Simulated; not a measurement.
# How long does CCSD(T) take for C2H7BSi?

C2H7BSi (SMILES CB1C[SiH2]1) has 11 atoms, and is taken here as neutral and with spin multiplicity 1. A run at the CCSD(T)/def2-TZVPP level (233 basis functions) finished in 7.4 min, on 2 threads of an Arm Neoverse V2.

Neighbour distances include: Si–C 1.98 Å, B–Si 1.93 Å, B–C 1.50 to 1.55 Å, Si–H 1.48 to 1.49 Å. Single points, run with an electronic-structure code. Each one ran with 2 threads of an Arm Neoverse V2.

| Method | Basis | Energy (hartree) | Correlation energy (hartree) | HOMO–LUMO gap (eV) | Dipole (D) | Wall time | Notes |
| --- | --- | --- | --- | --- | --- | --- | --- |
| BLYP-D4 | def2-TZVPP (233 functions) | −394.70374 | – | 3.40 | – | 2.7 s |  |
| revPBE-D4 | def2-TZVPP (233 functions) | −394.68924 | – | 3.38 | – | 2.7 s |  |
| B97M-V | def2-TZVPP (233 functions) | −394.70132 | – | 3.85 | – | 11 s |  |
| r²SCAN-D4 | def2-TZVPP (233 functions) | −394.66218 | – | 3.79 | 0.50 | 6.5 s | also forces |
| HSE06-D4 | def2-TZVPP (233 functions) | −394.48868 | – | 4.53 | – | 3.7 s |  |
| PBE0-D4 | def2-TZVPP (233 functions) | −394.50293 | – | 5.31 | – | 3.6 s |  |
| r²SCANh-D4 | def2-TZVPP (233 functions) | −394.65722 | – | 4.50 | – | 6.5 s |  |
| PBE-QIDH | def2-TZVPP (233 functions) | −394.39175 | – | – | – | 7.0 s | 8 frozen orbitals |
| MP2 | def2-QZVPP (451 functions) | −394.02997 | −0.60779 | – | – | 28 s | 8 frozen orbitals |
| RPA@PBE | def2-TZVPP (233 functions) | −394.37768 | −1.01238 | – | – | 6.5 s | 8 frozen orbitals |
| CCSD(T) | def2-TZVPP (233 functions) | −394.05495 | −0.64638 | – | – | 7.4 min | 8 frozen orbitals |

On like hardware and at like settings, PBE-QIDH/def2-TZVPP took about 2.6 times as long as BLYP-D4/def2-TZVPP, RPA@PBE/def2-TZVPP about 2.4 times and CCSD(T)/def2-TZVPP about 170 times. No ratio to BLYP-D4/def2-TZVPP is drawn for r²SCAN-D4/def2-TZVPP or MP2/def2-QZVPP, since the runs differ in settings.

The CCSD(T)/def2-TZVPP run was launched with `dft run in.yaml --threads 2 --pin off --events-out ev --progress --plain --max-ram 4352MiB`.

Each time is the wall time of a single run on a host shared with other jobs, which makes it rough. The program was a development build of December 2026, and later builds may differ in speed. Unless noted, its times include a search for a lower state from other starts. The results hold for the settings shown, and need not be converged.
